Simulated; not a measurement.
# The cost of calculations on Cd16Te16O

The system is a supercell of composition Cd16Te16O. A run at the HSE06 level (33 atoms, 1×1×1 shifted k mesh) took 55 s, on one NVIDIA H100 GPU and 2 threads of an AMD EPYC 7R13 (Zen 3). Every run below took under a minute.

Cell: 33 atoms, edges of 11.356 Å, angles of 109.5°, 34.16 Å³ per atom. Single points with forces, run with an electronic-structure code. Settings: no spin polarisation. Each run used one NVIDIA H100 GPU and 2 threads of an AMD EPYC 7R13 (Zen 3).

| Method | Basis | k mesh | Gap (eV) | Largest force (eV/Å) | Wall time |
| --- | --- | --- | --- | --- | --- |
| LDA | PAW (an earlier set), 420 eV | 1×1×1 shifted | none | 0.318 | 7.0 s |
| PBE | PAW (an earlier set), 420 eV | 2×2×2 shifted | none | 0.022 | 8.6 s |
| r²SCAN | PAW (an earlier set), 500 eV | 1×1×1 shifted | none | 0.179 | 10 s |
| HSE06 | PAW (an earlier set), 420 eV | 1×1×1 shifted | 0.21 | 0.203 | 55 s |

No ratio to PBE is drawn for r²SCAN or HSE06, since the runs differ in settings. HSE06 gives a gap of 0.21 eV where LDA gives none. At one k point in this cell, the results of HSE06 may be off.

Times are wall-clock times, each measured once on a host shared with other jobs, which makes it rough. Other jobs may have used the GPU too. The program was a development build of December 2026, and later builds may differ in speed. Gaps lie between the cell's highest filled and lowest empty level on the k mesh. The 1×1×1 mesh is coarse, and a denser one would cost more. The results hold for the settings shown, and need not be converged.
